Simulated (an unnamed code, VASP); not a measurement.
# The cost of calculations on Na2GeI4

The system is a crystal of composition Na2GeI4. A relaxation of cell and atoms at the r²SCAN+rVV10 level (7 atoms, 6×6×6 k mesh) finished in 3.1 min in the unnamed code, on 4 threads of an Intel Xeon Platinum 8488C (Sapphire Rapids).

Starting cell: 7 atoms, space group I-4, edges of 8.161 Å, angles of 131°, 131° and 71.8°, 43.28 Å³ per atom. Relaxation of cell and atoms, computed with the unnamed code. Settings: plane waves to 500 eV with PAW; a 6×6×6 k mesh; no spin polarisation. r²SCAN+rVV10 took 3.1 min on 4 threads of an Intel Xeon Platinum 8488C (Sapphire Rapids). Result: relaxed volume 43.00 Å³/atom, gap 2.63 eV.

The cell is the same as at the start above. Single point with forces and stress, computed with VASP 6.6.1. Settings: plane waves to 500 eV with PAW (Ge_d, I, Na_pv); a 6×6×6 k mesh; no spin polarisation; PBEsol. Result: gap 2.43 eV, pressure 0.0 GPa.

The r²SCAN+rVV10 run was launched with `dft run input.yaml --threads 4 --pin off --max-ram 4608MiB --backend cpu --events-out ev --progress --plain --runs-dir out`.

Each time is the wall time of a single run on a host shared with other jobs, which makes it rough. The times of the unnamed code are those of a development build of December 2026. Gaps are read on the k mesh, which can miss the band edges. Results belong to these settings; their convergence is not shown here.
